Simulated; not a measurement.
# How long does r²SCAN take for Hf4H3?

The system is a crystal of composition Hf4H3. A run at the r²SCAN level (7 atoms, 12×12×4 k mesh) needed 35 s, on 1 thread of an AMD EPYC 9R45 (Zen 5). Every run below took under a minute.

Cell: 7 atoms, space group P3m1, edges of 3.231, 3.231 and 10.817 Å, angles of 90°, 90° and 120°, 13.97 Å³ per atom. Single points with forces and stress, run with an electronic-structure code. Settings: no spin polarisation. Hardware for each run: 1 thread of an AMD EPYC 9R45 (Zen 5).
- PBE (plane waves to 420 eV with PAW; 6×6×2 mesh): 4.0 s; no gap, pressure −0.1 GPa, largest force 0.036 eV/Å
- r²SCAN (plane waves to 500 eV with PAW; 12×12×4 mesh): 35 s; no gap, pressure −1.4 GPa, largest force 0.088 eV/Å

No ratio is drawn from the two times, since the runs differ in settings.

The r²SCAN run was launched with `dft run input.yaml --threads 1 --pin off --max-ram 2560MiB --backend cpu --events-out ev --progress --plain --runs-dir out`.

Times are wall-clock times, each measured once on a host shared with other jobs, which makes it rough. The program was a development build of December 2026, and later builds may differ in speed. Results belong to these settings; their convergence is not shown here.
